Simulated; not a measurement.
# How long does CCSD(T) take for Ge4NH15O?

Ge4NH15O has 21 atoms, and is taken here as neutral and with spin multiplicity 1. A run at the CCSD(T)/def2-TZVPP level (464 basis functions) needed 34 s, on one NVIDIA H100 GPU and 11 threads of an AMD EPYC 7R13 (Zen 3).

Neighbour distances include: Ge–Ge 2.43 to 2.44 Å, Ge–N 1.88 Å, Ge–H 1.53 to 1.54 Å, O–H 0.96 to 0.98 Å. No bond of normal length joins Ge3NH9, GeH4 and H2O, which come within 1.89 Å. The geometry need not be a minimum. Single points, computed with an electronic-structure code.

| Method | Basis | Energy (hartree) | Correlation energy (hartree) | HOMO–LUMO gap (eV) | Wall time | Hardware | Notes |
| --- | --- | --- | --- | --- | --- | --- | --- |
| LDA | def2-TZVPP (464 functions) | −8433.32349 | – | – | 3.2 s | 1 × NVIDIA H100 + 11 threads, AMD EPYC 7R13 (Zen 3) |  |
| PBE-D4 | def2-TZVPP (464 functions) | −8445.65729 | – | – | 3.5 s | 1 × NVIDIA H100 + 11 threads, AMD EPYC 7R13 (Zen 3) |  |
| B97M-V | def2-TZVPP (464 functions) | −8445.50534 | – | – | 5.0 s | 1 × NVIDIA H100 + 11 threads, AMD EPYC 7R13 (Zen 3) |  |
| r²SCAN-D4 | def2-TZVPP (464 functions) | −8446.97616 | – | – | 4.4 s | 1 × NVIDIA H100 + 11 threads, AMD EPYC 7R13 (Zen 3) |  |
| HF | STO-3G (97 functions) | −8343.36754 | – | – | 0.91 s | 11 threads, AMD EPYC 7R13 (Zen 3) |  |
| B3LYP-D4 | def2-TZVPP (464 functions) | −8447.31519 | – | – | 3.3 s | 1 × NVIDIA H100 + 11 threads, AMD EPYC 7R13 (Zen 3) |  |
| PBE0-D4 | def2-TZVPP (464 functions) | −8445.89178 | – | 6.81 | 3.2 s | 1 × NVIDIA H100 + 11 threads, AMD EPYC 7R13 (Zen 3) |  |
| ωB97M-V | def2-TZVPP (464 functions) | −8446.52104 | – | – | 4.5 s | 1 × NVIDIA H100 + 11 threads, AMD EPYC 7R13 (Zen 3) |  |
| B2PLYP | def2-TZVPP (464 functions) | −8445.49459 | – | – | 3.9 s | 1 × NVIDIA H100 + 11 threads, AMD EPYC 7R13 (Zen 3) | 38 frozen orbitals |
| MP2 | def2-QZVPP (920 functions) | −8442.40768 | −2.65865 | – | 10 s | 1 × NVIDIA H100 + 11 threads, AMD EPYC 7R13 (Zen 3) | 38 frozen orbitals |
| RPA@PBE | def2-TZVPP (464 functions) | −8441.97607 | −2.54062 | – | 6.0 s | 1 × NVIDIA H100 + 11 threads, AMD EPYC 7R13 (Zen 3) | 38 frozen orbitals |
| CCSD(T) | def2-TZVPP (464 functions) | −8441.25692 | −1.68268 | – | 34 s | 1 × NVIDIA H100 + 11 threads, AMD EPYC 7R13 (Zen 3) | 38 frozen orbitals |

No ratio to PBE-D4/def2-TZVPP is drawn for the higher levels, because of different settings or a GPU on a shared host.

The CCSD(T)/def2-TZVPP run was launched with `dft run in.yaml --threads 11 --pin off --events-out ev --progress --plain --max-ram 174080MiB --backend cuda --devices 0, --max-vram 75GiB`.

Each time is the wall time of a single run on a host shared with other jobs, which makes it rough. The program was a development build of December 2026, and later builds may differ in speed. Unless noted, its times include a search for a lower state from other starts. Results belong to these settings; their convergence is not shown here.
